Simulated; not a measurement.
# In3GaSb2N2 at 2 levels of theory: results, times and hardware

The system is a crystal of composition In3GaSb2N2. A run at the r²SCAN level (8 atoms, 6×10×4 k mesh) needed 77 s, on 1 thread of an Intel Xeon 6975P-C (Granite Rapids). Every run below took under five minutes.

Cell: 8 atoms, space group Pm, edges of 5.845, 3.239 and 9.578 Å, angles of 90°, 91° and 90°, 22.66 Å³ per atom. Single points with forces and stress, computed with an electronic-structure code. Settings: a 6×10×4 k mesh; no spin polarisation. Each one ran with 1 thread of an Intel Xeon 6975P-C (Granite Rapids).
- PBE (plane waves to 420 eV with PAW; also bands on a path, DOS, Bader charges, populations and fields on a grid): 3.7 min; no gap, pressure 0.0 GPa, largest force 0.003 eV/Å
- r²SCAN (plane waves to 500 eV with PAW): 77 s; no gap, pressure −2.3 GPa, largest force 0.221 eV/Å

No cost ratio is given, since the runs differ in settings.

The r²SCAN run was launched with `dft run input.yaml --threads 1 --pin off --max-ram 2560MiB --backend cpu --events-out ev --progress --plain --runs-dir out`.

Times are wall-clock times, each measured once on a shared host, where other jobs can slow it. The times of the program are those of a development build of December 2026. The results hold for the settings shown, and need not be converged.
